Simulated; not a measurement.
# C24H14S6: results and run times by method

C24H14S6 has 44 atoms, and is taken here with a charge of +1 and with spin multiplicity 2. A run at the PBE0-D4/def2-TZVP level (1050 basis functions) finished in 28 s, on one NVIDIA H100 GPU and 2 threads of an AMD EPYC 7R13 (Zen 3).

Neighbour distances: C–S 1.73 to 1.75 Å, C–C 1.38 to 1.45 Å, C–H 1.10 Å. Single points, run with an electronic-structure code. Settings: def2-TZVP (1050 functions); unrestricted; no search from other starts; density fitting. Each run used one NVIDIA H100 GPU and 2 threads of an AMD EPYC 7R13 (Zen 3).

| Method | Energy (hartree) | Wall time | Notes |
| --- | --- | --- | --- |
| PBE-D4 | −3310.22999 | 17 s | started from an earlier run |
| PBE0-D4 | −3310.44532 | 28 s |  |

No cost ratio is given, since the runs differ in settings.

The PBE0-D4 run was launched with `dft run in.yaml --threads 2 --pin off --events-out ev --progress --plain --max-ram 32768MiB --backend cuda --devices 0, --max-vram 18GiB`.

Each time is the wall time of a single run on a host shared with other jobs, which makes it rough. Other jobs may have used the GPU too. The program was a development build of December 2026, and later builds may differ in speed. Results belong to these settings; their convergence is not shown here.
